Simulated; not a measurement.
C3H6OSi: results and run times by method

C3H6OSi (SMILES C=C=C(O)[SiH3]) has 11 atoms, and is taken here as neutral and with spin multiplicity 1. A run at the CCSD(T)/def2-TZVPP level (250 basis functions) needed 34 s, on 4 threads of an AMD EPYC 9R45 (Zen 5).

Neighbour distances include: Si–C 1.87 Å, C–O 1.37 Å, C–C 1.30 to 1.31 Å, Si–H 1.48 to 1.49 Å. Single points, run with an electronic-structure code. Each run used 4 threads of an AMD EPYC 9R45 (Zen 5).

Method     Basis                       Energy (hartree)  Correlation energy (hartree)  HOMO–LUMO gap (eV)  Dipole (D)  Wall time  Notes
PBE-D4     def2-TZVPP (250 functions)  −482.27658        –                             4.07                1.51        1.0 s      also forces
r²SCAN-D4  def2-TZVPP (250 functions)  −482.52106        –                             4.53                1.55        1.5 s      also forces
B3LYP-D4   def2-TZVPP (250 functions)  −482.69857        –                             5.82                1.55        1.5 s      also forces
PBE0-D4    def2-TZVPP (250 functions)  −482.31219        –                             6.26                –           0.95 s
ωB97X-V    def2-TZVPP (250 functions)  −482.54549        –                             10.72               –           2.4 s
B2PLYP     def2-TZVPP (250 functions)  −482.37813        –                             –                   –           1.9 s      9 frozen orbitals
MP2        def2-QZVPP (478 functions)  −481.81388        −0.89160                      –                   –           7.5 s      9 frozen orbitals
CCSD(T)    def2-TZVPP (250 functions)  −481.81727        −0.91254                      –                   –           34 s       9 frozen orbitals

At the same numerical settings on the same kind of machine, r²SCAN-D4/def2-TZVPP took about 1.5 times as long as PBE-D4/def2-TZVPP, and B3LYP-D4/def2-TZVPP about 1.5 times. No ratio to PBE-D4/def2-TZVPP is drawn for the other higher levels, since the runs differ in settings.

The CCSD(T)/def2-TZVPP run was launched with:
    dft run in.yaml --threads 4 --pin off --events-out ev --progress --plain --max-ram 10444MiB

Each time is the wall time of a single run on a host shared with other jobs, which makes it rough. The times of the program are those of a development build of December 2026. Unless noted, its times include a search for a lower state from other starts. Results belong to these settings; their convergence is not shown here.
